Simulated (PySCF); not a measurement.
# The cost of calculations on C6H8FN3

C6H8FN3 (SMILES Fc1cnn(C2CCC2)n1) has 18 atoms, and is taken here as neutral and with spin multiplicity 1. An NMR calculation at the PBE0/pcSseg-1 level (210 basis functions) needed 33 s in PySCF, on 1 thread of an Arm Neoverse V1.

Neighbour distances include: C–F 1.31 Å, N–N 1.31 to 1.32 Å, C–N 1.32 to 1.44 Å, C–C 1.40 to 1.54 Å. TDDFT calculation with polarisability, run with PySCF 2.14.0 (with in-house routines). Settings: def2-SVPD (267 functions); density fitting; continuum solvent, benzene. ωB97X-D (6 singlets) took 69 s on 1 thread of an Arm Neoverse V1. Result: lowest singlet excitation 6.20 eV, HOMO–LUMO gap 10.66 eV.

The geometry is the same as above. NMR calculation, run with PySCF 2.14.0 (with in-house routines). Settings: pcSseg-1 (210 functions); density fitting; continuum solvent, tetrahydrofuran. PBE0 took 33 s on 1 thread of an Arm Neoverse V1. Result: mean C shielding 112.7 ppm, mean H shielding 28.05 ppm, HOMO–LUMO gap 7.08 eV.

Times are wall-clock times, each measured once on a host shared with other jobs, which makes it rough. Results belong to these settings; their convergence is not shown here.
